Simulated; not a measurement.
# How long does r²SCAN take for C3H8OZn?

C3H8OZn (SMILES C[O+]1C[CH2][ZnH-]1) has 13 atoms, and is taken here as neutral and with spin multiplicity 1. A run at the r²SCAN-D4/def2-SVP level (127 basis functions) finished in 2.7 s, on 2 threads of an Arm Neoverse V1. Every run below took under ten seconds.

Neighbour distances include: Zn–O 2.18 Å, Zn–C 2.02 Å, C–O 1.41 to 1.43 Å, C–C 1.52 Å. Single points, run with an electronic-structure code. Each one ran with 2 threads of an Arm Neoverse V1.
- r²SCAN-D4 (def2-SVP, 127 functions; no search from other starts): 2.7 s; energy −1973.18481 hartree
- HF (STO-3G, 46 functions): 1.3 s; energy −1947.87745 hartree

No cost ratio is given, since the runs differ in settings.

The r²SCAN-D4/def2-SVP run was launched with `dft run input.yaml --threads 2 --pin off --max-ram 4350MiB --events-out events.jsonl --progress --plain --runs-dir runs`.

Each time is the wall time of a single run on a host shared with other jobs, which makes it rough. The program was a development build of December 2026, and later builds may differ in speed. Unless noted, its times include a search for a lower state from other starts. Results belong to these settings; their convergence is not shown here.
